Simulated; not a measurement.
How long does full CI take for LiH2?

LiH2 has 3 atoms, and is taken here as neutral and with spin multiplicity 4, which need not be its ground state. A run at the full CI/aug-cc-pVTZ level (92 basis functions) needed 5.5 s, on 1 thread of an Arm Neoverse V2. Every run below took under a minute.

Neighbour distances: Li–H 1.99 Å. Single points, computed with an electronic-structure code. Settings: aug-cc-pVTZ (92 functions). Each run used 1 thread of an Arm Neoverse V2.

Method   Energy (hartree)  Correlation energy (hartree)  Wall time  Notes
PBE      −8.25932          –                             2.5 s      unrestricted
B97M-V   −8.30017          –                             8.5 s      unrestricted
r²SCAN   −8.27946          –                             4.1 s      unrestricted
HF       −8.21134          –                             0.21 s     unrestricted
B3LYP    −8.28733          –                             2.0 s      unrestricted
PBE0     −8.26398          –                             1.3 s      unrestricted
ωB97M-V  −8.25045          –                             4.8 s      unrestricted
B2PLYP   −8.25381          –                             1.9 s      1 frozen orbital; unrestricted
RPA@PBE  −8.27789          −0.06996                      3.6 s      1 frozen orbital; unrestricted
CCSD(T)  −8.22259          −0.01125                      1.7 s      1 frozen orbital; unrestricted
CCSDT    −8.22261          −0.01127                      37 s       1 frozen orbital; unrestricted
full CI  −8.22259          –                             5.5 s      1 frozen orbital; restricted open-shell

No ratio to PBE is drawn for the higher levels, because of different settings or searches for a lower state.

The full CI run was launched with:
    dft run in.yaml --threads 1 --pin off --events-out ev --progress --plain --max-ram 2393MiB

Times are wall-clock times, each measured once on a shared host, where other jobs can slow it. The program was a development build of December 2026, and later builds may differ in speed. Unless noted, its times include a search for a lower state from other starts. Results belong to these settings; their convergence is not shown here.
